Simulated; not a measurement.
# BSiH5Se at 2 levels of theory: results, times and hardware

BSiH5Se (SMILES B[SiH2][SeH]) has 8 atoms, and is taken here as neutral and with spin multiplicity 1. A geometry optimisation at the B3LYP-D4/def2-SVP level (89 basis functions) took 2.6 min, on 1 thread of an Intel Xeon Platinum 8259CL (Cascade Lake).

Neighbour distances at the start include: Si–Se 2.27 Å, B–Si 1.89 Å, Se–H 1.48 Å, Si–H 1.48 to 1.49 Å. Geometry optimisations, computed with an electronic-structure code. Settings: def2-SVP (89 functions).

| Method | Energy (hartree) | Dipole (D) | Wall time | Hardware |
| --- | --- | --- | --- | --- |
| PBE-D4 | −2717.93024 | 1.74 | 34 s | 2 threads, Intel Xeon Platinum 8259CL (Cascade Lake) |
| B3LYP-D4 | −2718.55648 | 1.66 | 2.6 min | 1 thread, Intel Xeon Platinum 8259CL (Cascade Lake) |

No ratio is drawn from the two times, since the runs differ in hardware and settings.

The B3LYP-D4 run was launched with `dft run input.yaml --threads 1 --pin off --max-ram 2048MiB --backend cpu --events-out ev --progress --plain --runs-dir out`.

Times are wall-clock times, each measured once on a shared host, where other jobs can slow it. The times of the program are those of a development build of December 2026. Unless noted, its times include a search for a lower state from other starts. Results belong to these settings; their convergence is not shown here.
